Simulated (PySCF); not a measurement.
What KT3 and PBE0 cost for C15H24O

C15H24O (SMILES Cc1cc(C(C)(C)C)c(O)c(C(C)(C)C)c1) has 40 atoms, and is taken here as neutral and with spin multiplicity 1. An NMR calculation at the PBE0/pcSseg-2 level (912 basis functions) finished in 6.1 min in PySCF, on 2 threads of an Arm Neoverse N1.

Neighbour distances: C–O 1.36 Å, C–C 1.39 to 1.54 Å, O–H 0.96 Å, C–H 1.09 to 1.10 Å. NMR calculations, computed with PySCF 2.14.0 (with in-house routines). Settings: pcSseg-2 (912 functions); density fitting. Each run used 2 threads of an Arm Neoverse N1.

Method  Mean C shielding (ppm)  Mean H shielding (ppm)  HOMO–LUMO gap (eV)  Wall time
KT3     110.1                   29.23                   4.18                3.4 min
PBE0    108.1                   29.09                   5.98                6.1 min

No cost ratio is given, since the runs differ in settings.

Times are wall-clock times, each measured once on a shared host, where other jobs can slow it. The results hold for the settings shown, and need not be converged.
